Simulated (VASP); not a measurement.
# The cost of calculations on B2SbN

The system is a periodic cell of composition B2SbN. A run at the r²SCAN level (32 atoms, 2×2×2 k mesh) finished in 26 min in VASP, with 1 MPI rank on an Intel Xeon.

Cell: 32 atoms, space group P1, edges of 6.313, 6.313 and 9.203 Å, angles of 90°, 11.46 Å³ per atom. Single point with forces and stress, computed with VASP 6.6.1. Settings: plane waves to 520 eV with PAW (B, N, Sb); a 2×2×2 k mesh; no spin polarisation. PBEsol took 16 min with 1 MPI rank on a virtual AMD Turin. Result: no gap, pressure −0.8 GPa, largest force 1.500 eV/Å.

The forces show that the atoms are well away from equilibrium. A busy host probably lengthened the run of PBEsol.

Another cell: 32 atoms, space group P1, edges of 6.382, 6.382 and 9.305 Å, angles of 90°, 11.84 Å³ per atom. Single point with forces, stress and fields on a grid, run with VASP 6.6.1. Settings: plane waves to 580 eV with PAW (B, N, Sb); a 2×2×2 k mesh; no spin polarisation. r²SCAN took 26 min with 1 MPI rank on an Intel Xeon. Result: no gap, pressure 4.9 GPa, largest force 1.726 eV/Å.

The forces show that the atoms are well away from equilibrium. The time of r²SCAN includes a first step with PBE, which took 9.7 min.

Each step of the r²SCAN run was launched with `mpirun -np 1 vasp_std > vasp.out`.

Times are wall-clock times, each measured once on a host shared with other jobs, which makes it rough. The 2×2×2 mesh is coarse, and a denser one would cost more. The results hold for the settings shown, and need not be converged.
